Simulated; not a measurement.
Zn3Al: results and run times by method

The system is a crystal of composition Zn3Al. A relaxation of cell and atoms at the r²SCAN level (8 atoms, 8×8×8 k mesh) took 7.0 min, on 2 threads of a virtual AMD Turin (Zen 5).

Starting cell: 8 atoms, space group Pmmn, edges of 4.783, 5.195 and 4.816 Å, angles of 90°, 14.96 Å³ per atom. Relaxation of cell and atoms, computed with an electronic-structure code. Settings: plane waves to 500 eV with PAW; an 8×8×8 k mesh; no spin polarisation. r²SCAN took 7.0 min on 2 threads of a virtual AMD Turin (Zen 5). Result: relaxed volume 15.45 Å³/atom, no gap.

Starting cell: 8 atoms, space group Pmmn, edges of 4.751, 5.199 and 4.818 Å, angles of 90°, 14.88 Å³ per atom. Relaxation of cell and atoms, computed with an electronic-structure code. Settings: plane waves to 420 eV with PAW; an 8×8×8 k mesh; no spin polarisation. PBEsol took 2.1 min on 2 threads of an AMD EPYC 9R45 (Zen 5). Result: relaxed volume 15.22 Å³/atom, no gap.

The r²SCAN run was launched with:
    dft run input.yaml --threads 2 --pin off --max-ram 5120MiB --backend cpu --events-out ev --progress --plain --runs-dir out

Each time is the wall time of a single run on a shared host, where other jobs can slow it. The program was a development build of December 2026, and later builds may differ in speed. The results hold for the settings shown, and need not be converged.
